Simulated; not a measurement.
# Timings for C2H7Cl: PBE, CCSD(T) and more

C2H7Cl (SMILES C.CCl) has 10 atoms, and is taken here as neutral and with spin multiplicity 1. A run at the CCSD(T)/def2-TZVPPD level (244 basis functions) finished in 73 s, on 4 threads of an Arm Neoverse V1. Every run below took under five minutes.

Neighbour distances: C–Cl 1.77 Å, C–H 1.09 Å. No bond of normal length joins CH4 and CH3Cl, which come within 2.62 Å. Single points, run with an electronic-structure code. Each one ran with 4 threads of an Arm Neoverse V1.

| Method | Basis | Energy (hartree) | Correlation energy (hartree) | HOMO–LUMO gap (eV) | Wall time | Notes |
| --- | --- | --- | --- | --- | --- | --- |
| PBE-D4 | def2-TZVPPD (244 functions) | −540.36125 | – | – | 1.6 s |  |
| revPBE-D4 | def2-TZVPPD (244 functions) | −540.57670 | – | – | 1.8 s |  |
| B97M-V | def2-TZVPPD (244 functions) | −540.55097 | – | – | 7.0 s |  |
| r²SCAN-D4 | def2-TZVPPD (244 functions) | −540.58379 | – | – | 3.2 s |  |
| HF | STO-3G (26 functions) | −533.44893 | – | – | 0.10 s |  |
| B3LYP-D4 | def2-TZVPPD (244 functions) | −540.70497 | – | – | 2.0 s |  |
| HSE06-D4 | def2-TZVPPD (244 functions) | −540.40288 | – | – | 2.0 s |  |
| PBE0-D4 | def2-TZVPPD (244 functions) | −540.41658 | – | 8.57 | 1.9 s |  |
| B2PLYP | def2-TZVPPD (244 functions) | −540.45798 | – | – | 4.1 s | 7 frozen orbitals |
| MP2 | def2-QZVPPD (436 functions) | −539.98894 | −0.61702 | – | 15 s | 7 frozen orbitals |
| CCSD(T) | def2-TZVPPD (244 functions) | −540.00516 | −0.64968 | – | 73 s | 7 frozen orbitals |

At the same numerical settings on the same kind of machine, PBE0-D4/def2-TZVPPD took about 1.2 times as long as PBE-D4/def2-TZVPPD, B2PLYP/def2-TZVPPD about 2.5 times and CCSD(T)/def2-TZVPPD about 46 times. No ratio to PBE-D4/def2-TZVPPD is drawn for MP2/def2-QZVPPD, since the runs differ in settings.

The CCSD(T)/def2-TZVPPD run was launched with `dft run in.yaml --threads 4 --pin off --events-out ev --progress --plain --max-ram 9574MiB`.

Each time is the wall time of a single run on a shared host, where other jobs can slow it. The times of the program are those of a development build of December 2026. Unless noted, its times include a search for a lower state from other starts. Results belong to these settings; their convergence is not shown here.
